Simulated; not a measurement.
CH3ClF2SZr: results and run times by method

CH3ClF2SZr has 9 atoms, and is taken here with a charge of +1 and with spin multiplicity 2. A run at the CCSD(T)/def2-TZVPP level (275 basis functions) needed 21 s, on one NVIDIA H100 GPU and 2 threads of an AMD EPYC 7R13 (Zen 3). Every run below took under a minute.

Neighbour distances include: Zr–Cl 2.34 Å, Zr–S 2.40 Å, Zr–F 1.90 Å, Zr–C 2.97 Å. Single points, computed with an electronic-structure code. Settings: unrestricted; core potential. Hardware for each run: one NVIDIA H100 GPU and 2 threads of an AMD EPYC 7R13 (Zen 3).

Method     Basis                       Energy (hartree)  Correlation energy (hartree)  Wall time  Notes
PBE-D4     def2-TZVPP (275 functions)  −1144.55670       –                             6.5 s
r²SCAN-D4  def2-TZVPP (275 functions)  −1145.00117       –                             7.5 s
B3LYP-D4   def2-TZVPP (275 functions)  −1145.19159       –                             6.5 s
PBE0-D4    def2-TZVPP (275 functions)  −1144.59243       –                             3.6 s
ωB97M-V    def2-TZVPP (275 functions)  −1144.92742       –                             11 s
B2PLYP     def2-TZVPP (275 functions)  −1144.64779       –                             5.0 s      13 frozen orbitals
MP2        def2-QZVPP (482 functions)  −1143.70163       −1.49356                      13 s       13 frozen orbitals
CCSD(T)    def2-TZVPP (275 functions)  −1143.61391       −1.44647                      21 s       13 frozen orbitals

No ratio to PBE-D4/def2-TZVPP is drawn for the higher levels, because of different settings or searches for a lower state.

The CCSD(T)/def2-TZVPP run was launched with:
    dft run in.yaml --threads 2 --pin off --events-out ev --progress --plain --max-ram 32768MiB --backend cuda --devices 0, --max-vram 18GiB

Each time is the wall time of a single run on a shared host, where other jobs can slow it. Other jobs may have used the GPU too. The program was a development build of December 2026, and later builds may differ in speed. Unless noted, its times include a search for a lower state from other starts. The results hold for the settings shown, and need not be converged.
